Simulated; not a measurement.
# Sn4H2: results and run times by method

Sn4H2 has 6 atoms, and is taken here with a charge of −1 and with spin multiplicity 2. A run at the PBE0-D4/def2-TZVPD level (242 basis functions) took 35 s, on 4 threads of an Arm Neoverse V1.

Neighbour distances: Sn–Sn 2.86 to 3.01 Å, Sn–H 1.83 to 1.91 Å. Single points, run with an electronic-structure code. Settings: def2-TZVPD (242 functions); unrestricted; no search from other starts; core potential. Each run used 4 threads of an Arm Neoverse V1.

| Method | Energy (hartree) | Wall time | Notes |
| --- | --- | --- | --- |
| PBE-D4 | −858.55350 | 9.0 s | started from an earlier run |
| r²SCAN-D4 | −858.86805 | 21 s | started from an earlier run |
| PBE0-D4 | −858.57438 | 35 s |  |

No ratio to PBE-D4 is drawn for r²SCAN-D4 or PBE0-D4, because of different settings or a start from an earlier run. The highest filled level lies above zero in at least one run, where the extra charge is then held only by the finite basis.

The PBE0-D4 run was launched with `dft run in.yaml --threads 4 --pin off --events-out ev --progress --plain --max-ram 4787MiB`.

Times are wall-clock times, each measured once on a host shared with other jobs, which makes it rough. The times of the program are those of a development build of December 2026. The results hold for the settings shown, and need not be converged.
